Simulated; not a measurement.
Timings for VHO3: PBE, PBE0 and more

VHO3 has 5 atoms, and is taken here with a charge of −1 and with spin multiplicity 2. A run at the PBE0-D4/def2-TZVPD level (177 basis functions) needed 7.5 s, on 4 threads of an Arm Neoverse V1, building on an earlier run.

Neighbour distances: V–O 1.59 to 1.79 Å, O–H 0.96 Å. Single points, run with an electronic-structure code. Settings: def2-TZVPD (177 functions); unrestricted; no search from other starts; started from an earlier run. Each one ran with 4 threads of an Arm Neoverse V1.

Method     Energy (hartree)  Wall time
PBE-D4     −1170.13508       3.7 s
r²SCAN-D4  −1170.43555       8.0 s
PBE0-D4    −1170.09078       7.5 s

No ratio to PBE-D4 is drawn for r²SCAN-D4 or PBE0-D4, because of a start from an earlier run. The highest filled level lies above zero in at least one run, where the extra charge is then held only by the finite basis.

The PBE0-D4 run was launched with:
    dft run in.yaml --threads 4 --pin off --events-out ev --progress --plain --max-ram 3916MiB

Each time is the wall time of a single run on a host shared with other jobs, which makes it rough. The program was a development build of December 2026, and later builds may differ in speed. The results hold for the settings shown, and need not be converged.
